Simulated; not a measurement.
Timings for C2H3BCl2: HF and r²SCAN

C2H3BCl2 (SMILES C=C(Cl)BCl) has 8 atoms, and is taken here as neutral and with spin multiplicity 1. A run at the r²SCAN-D4/def2-SVP level (93 basis functions) needed 1.7 s, on 2 threads of an Arm Neoverse V1.

Neighbour distances include: C–Cl 1.75 Å, B–Cl 1.68 Å, C–C 1.33 Å, B–C 1.56 Å. Single points, run with an electronic-structure code. Each one ran with 2 threads of an Arm Neoverse V1.

Method     Basis                    Energy (hartree)  HOMO–LUMO gap (eV)  Wall time  Notes
r²SCAN-D4  def2-SVP (93 functions)  −1022.79143       3.90                1.7 s      no search from other starts
HF         STO-3G (36 functions)    −1010.08362       –                   0.14 s

No ratio is drawn from the two times, since the runs differ in settings.

The r²SCAN-D4/def2-SVP run was launched with:
    dft run input.yaml --threads 2 --pin off --max-ram 5220MiB --events-out events.jsonl --progress --plain --runs-dir runs

Times are wall-clock times, each measured once on a shared host, where other jobs can slow it. The times of the program are those of a development build of December 2026. Unless noted, its times include a search for a lower state from other starts. Results belong to these settings; their convergence is not shown here.
